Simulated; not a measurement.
# Timings for Cr2PbO3: PBE and r²SCAN

The system is a crystal of composition Cr2PbO3. A run at the r²SCAN level (6 atoms, 8×8×6 k mesh) took 3.3 min, on 1 thread of an Arm Neoverse V1. Every run below took under five minutes.

Cell: 6 atoms, space group P4mm, edges of 3.887, 3.887 and 5.961 Å, angles of 90°, 15.01 Å³ per atom. Single points with forces, stress and populations, computed with an electronic-structure code. Settings: an 8×8×6 k mesh; spin-polarised. Each run used 1 thread of an Arm Neoverse V1.

| Method | Basis | Gap (eV) | Pressure (GPa) | Largest force (eV/Å) | Net moment (μB) | Wall time | Notes |
| --- | --- | --- | --- | --- | --- | --- | --- |
| PBE | PAW, 420 eV | none | 0.0 | 0.002 | 0.04 | 3.5 min | started from an earlier run; also bands on a path, DOS and Bader charges |
| r²SCAN | PAW, 500 eV | none | −1.4 | 0.163 | 0.01 | 3.3 min |  |

No cost ratio is given, since the runs differ in settings.

The r²SCAN run was launched with `dft run input.yaml --threads 1 --pin off --max-ram 2560MiB --backend cpu --events-out ev --progress --plain --runs-dir out`.

Times are wall-clock times, each measured once on a shared host, where other jobs can slow it. The times of the program are those of a development build of December 2026. With spin, its times can include a search for a lower state. Some runs may not have reached the lowest state. Results belong to these settings; their convergence is not shown here.
